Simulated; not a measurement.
# The cost of calculations on C4H13AlGeO

C4H13AlGeO has 20 atoms, and is taken here as neutral and with spin multiplicity 1. A run at the CCSD(T)/def2-TZVPP level took 14 s, on one NVIDIA H100 GPU and 4 threads of an AMD EPYC 7R13 (Zen 3).

Neighbour distances include: Ge–O 1.75 Å, Al–O 1.70 Å, Al–C 1.96 Å, C–C 1.53 Å. Single points, computed with an electronic-structure code. Settings: def2-TZVPP.

| Method | Energy (hartree) | Dipole (D) | Wall time | Hardware | Notes |
| --- | --- | --- | --- | --- | --- |
| LDA | −2548.78911 | 0.26 | 7.3 s | 8 threads, Intel Xeon at 2.5 GHz (Skylake/Cascade Lake) | also forces |
| PBE-D4 | −2554.32628 | 0.32 | 8.7 s | 8 threads, Intel Xeon at 2.5 GHz (Skylake/Cascade Lake) | also forces |
| B97M-V | −2554.62599 | 0.40 | 27 s | 8 threads, Intel Xeon at 2.5 GHz (Skylake/Cascade Lake) | also forces |
| r²SCAN-D4 | −2554.91479 | 0.28 | 13 s | 8 threads, Intel Xeon at 2.5 GHz (Skylake/Cascade Lake) | also forces |
| B3LYP-D4 | −2555.19490 | 0.24 | 21 s | 8 threads, Intel Xeon at 2.5 GHz (Skylake/Cascade Lake) | also forces |
| PBE0-D4 | −2554.43764 | 0.28 | 20 s | 8 threads, Intel Xeon at 2.5 GHz (Skylake/Cascade Lake) | also forces |
| ωB97M-V | −2554.82559 | 0.20 | 38 s | 8 threads, Intel Xeon at 2.5 GHz (Skylake/Cascade Lake) | also forces |
| B2PLYP | −2554.39547 | – | 25 s | 8 threads, Intel Xeon at 2.5 GHz (Skylake/Cascade Lake) |  |
| MP2 | −2552.65537 | – | 21 s | 8 threads, Intel Xeon at 2.5 GHz (Skylake/Cascade Lake) |  |
| CCSD(T) | −2552.63730 | – | 14 s | 1 × NVIDIA H100 + 4 threads, AMD EPYC 7R13 (Zen 3) |  |

On like hardware and at like settings, r²SCAN-D4 took about 1.5 times as long as PBE-D4, and ωB97M-V about 4.3 times. No ratio to PBE-D4 is drawn for B2PLYP, MP2 or CCSD(T), since the runs differ in hardware or settings.

The MP2 run was launched with `dft run input.yaml --threads 8 --pin off --max-ram 18432MiB --backend cpu --events-out ev --progress --plain --runs-dir out`.

Times are wall-clock times, each measured once on a shared host, where other jobs can slow it. Other jobs may have used the GPU too. The times of the program are those of a development build of December 2026. Unless noted, its times include a search for a lower state from other starts. The results hold for the settings shown, and need not be converged.
